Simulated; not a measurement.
# GeSiAsH9 at 12 levels of theory: results, times and hardware

GeSiAsH9 has 12 atoms, and is taken here as neutral and with spin multiplicity 1. A run at the CCSD(T)/def2-TZVPP level (264 basis functions) took 2.8 min, on 8 threads of an Arm Neoverse V2.

Neighbour distances: Ge–As 2.43 Å, As–H 1.52 Å, Ge–H 1.54 Å, Si–H 1.48 to 1.49 Å. No bond of normal length joins GeAsH5 and SiH4, which come within 2.89 Å. The geometry need not be a minimum. Single points, computed with an electronic-structure code. Each run used 8 threads of an Arm Neoverse V2.

| Method | Basis | Energy (hartree) | Correlation energy (hartree) | HOMO–LUMO gap (eV) | Wall time | Notes |
| --- | --- | --- | --- | --- | --- | --- |
| LDA | def2-TZVPP (264 functions) | −4600.05629 | – | – | 0.90 s |  |
| PBE-D4 | def2-TZVPP (264 functions) | −4606.94781 | – | – | 1.5 s |  |
| B97M-V | def2-TZVPP (264 functions) | −4606.89604 | – | – | 6.0 s |  |
| r²SCAN-D4 | def2-TZVPP (264 functions) | −4607.71824 | – | – | 2.9 s |  |
| HF | STO-3G (54 functions) | −4551.87771 | – | – | 0.15 s |  |
| B3LYP-D4 | def2-TZVPP (264 functions) | −4607.90772 | – | – | 2.4 s |  |
| PBE0-D4 | def2-TZVPP (264 functions) | −4607.10720 | – | 7.46 | 2.8 s |  |
| ωB97M-V | def2-TZVPP (264 functions) | −4607.46613 | – | – | 7.5 s |  |
| PBE-QIDH | def2-TZVPP (264 functions) | −4606.36725 | – | – | 4.3 s | 23 frozen orbitals |
| MP2 | def2-QZVPP (518 functions) | −4605.07856 | −1.24984 | – | 18 s | 23 frozen orbitals |
| RPA@PBE | def2-TZVPP (264 functions) | −4604.86997 | −1.20916 | – | 3.5 s | 23 frozen orbitals |
| CCSD(T) | def2-TZVPP (264 functions) | −4604.50343 | −0.77171 | – | 2.8 min | 23 frozen orbitals |

On like hardware and at like settings, PBE-QIDH/def2-TZVPP took about 2.9 times as long as PBE-D4/def2-TZVPP, RPA@PBE/def2-TZVPP about 2.3 times and CCSD(T)/def2-TZVPP about 110 times. No ratio to PBE-D4/def2-TZVPP is drawn for MP2/def2-QZVPP, since the runs differ in settings.

The CCSD(T)/def2-TZVPP run was launched with `dft run in.yaml --threads 8 --pin off --events-out ev --progress --plain --max-ram 19148MiB`.

Times are wall-clock times, each measured once on a host shared with other jobs, which makes it rough. The program was a development build of December 2026, and later builds may differ in speed. Unless noted, its times include a search for a lower state from other starts. Results belong to these settings; their convergence is not shown here.
